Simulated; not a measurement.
What HF and r²SCAN cost for C6H4BrN

C6H4BrN (SMILES N#CC=C1C=C(Br)C1) has 12 atoms, and is taken here as neutral and with spin multiplicity 1. A run at the r²SCAN-D4/def2-SVP level (150 basis functions) took 2.2 s, on 4 threads of an Arm Neoverse V1. Every run below took under ten seconds.

Neighbour distances: C–Br 1.86 Å, C–N 1.15 Å, C–C 1.34 to 1.53 Å, C–H 1.07 to 1.09 Å. Single points, run with an electronic-structure code. Each run used 4 threads of an Arm Neoverse V1.

Method     Basis                     Energy (hartree)  Wall time  Notes
r²SCAN-D4  def2-SVP (150 functions)  −2859.16683       2.2 s      no search from other starts
HF         STO-3G (57 functions)     −2825.05496       0.26 s

No cost ratio is given, since the runs differ in settings.

The r²SCAN-D4/def2-SVP run was launched with:
    dft run input.yaml --threads 4 --pin off --max-ram 7830MiB --events-out events.jsonl --progress --plain --runs-dir runs

Times are wall-clock times, each measured once on a shared host, where other jobs can slow it. The times of the program are those of a development build of December 2026. Unless noted, its times include a search for a lower state from other starts. The results hold for the settings shown, and need not be converged.
